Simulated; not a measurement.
# What r²SCAN and CCSD(T) cost for C3H2MgO

C3H2MgO (SMILES O=CC#[C][MgH]) has 7 atoms, and is taken here as neutral and with spin multiplicity 1. A run at the CCSD(T)/def2-SVP level (84 basis functions) needed 7.8 s, on 1 thread of an Intel Xeon Platinum 8488C (Sapphire Rapids). Every run below took under ten seconds.

Neighbour distances include: Mg–C 2.06 Å, C–O 1.21 Å, C–C 1.23 to 1.44 Å, Mg–H 1.70 Å. Single points, computed with an electronic-structure code. Hardware for each run: 1 thread of an Intel Xeon Platinum 8488C (Sapphire Rapids).

| Method | Basis | Energy (hartree) | Correlation energy (hartree) | HOMO–LUMO gap (eV) | Dipole (D) | Wall time | Notes |
| --- | --- | --- | --- | --- | --- | --- | --- |
| PBE0 | def2-TZVPD (204 functions) | −390.47651 | – | 5.68 | 3.44 | 6.9 s | also forces |
| MP2 | def2-TZVPP (184 functions) | −390.11148 | −0.87689 | – | – | 4.5 s | 5 frozen orbitals |
| CCSD(T) | def2-SVP (84 functions) | −389.57752 | −0.63721 | – | – | 7.8 s | 5 frozen orbitals |

No ratio to PBE0/def2-TZVPD is drawn for MP2/def2-TZVPP or CCSD(T)/def2-SVP, since the runs differ in settings.

Another geometry was used too. Neighbour distances include: Mg–C 2.07 Å, C–O 1.21 Å, C–C 1.22 to 1.43 Å, Mg–H 1.61 Å. Single point, run with an electronic-structure code. Settings: def2-SVP (84 functions); no search from other starts. r²SCAN-D4 took 1.3 s on 1 thread of an Intel Xeon Platinum 8488C (Sapphire Rapids). Result: energy −390.38014 hartree.

The CCSD(T)/def2-SVP run was launched with `dft run input.yaml --threads 1 --pin off --max-ram 2610MiB --events-out events.jsonl --progress --plain --runs-dir runs`.

Each time is the wall time of a single run on a shared host, where other jobs can slow it. The program was a development build of December 2026, and later builds may differ in speed. Unless noted, its times include a search for a lower state from other starts. The results hold for the settings shown, and need not be converged.
